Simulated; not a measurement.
# The cost of calculations on AlSi2H4OCl

AlSi2H4OCl (SMILES [AlH2][O][SiH]=[SiH]Cl) has 9 atoms, and is taken here as neutral and with spin multiplicity 1. A run at the r²SCAN-D4/def2-SVP level (106 basis functions) finished in 2.9 s, on 2 threads of an Arm Neoverse V1. Every run below took under ten seconds.

Neighbour distances include: Si–Cl 2.12 Å, Si–Si 2.25 Å, Si–O 1.64 Å, Al–O 1.66 Å. Single points, run with an electronic-structure code. Hardware for each run: 2 threads of an Arm Neoverse V1.

| Method | Basis | Energy (hartree) | Wall time | Notes |
| --- | --- | --- | --- | --- |
| r²SCAN-D4 | def2-SVP (106 functions) | −1358.67242 | 2.9 s | no search from other starts |
| HF | STO-3G (45 functions) | −1340.99015 | 0.22 s |  |

No cost ratio is given, since the runs differ in settings.

The r²SCAN-D4/def2-SVP run was launched with `dft run input.yaml --threads 2 --pin off --max-ram 4350MiB --events-out events.jsonl --progress --plain --runs-dir runs`.

Each time is the wall time of a single run on a shared host, where other jobs can slow it. The program was a development build of December 2026, and later builds may differ in speed. Unless noted, its times include a search for a lower state from other starts. Results belong to these settings; their convergence is not shown here.
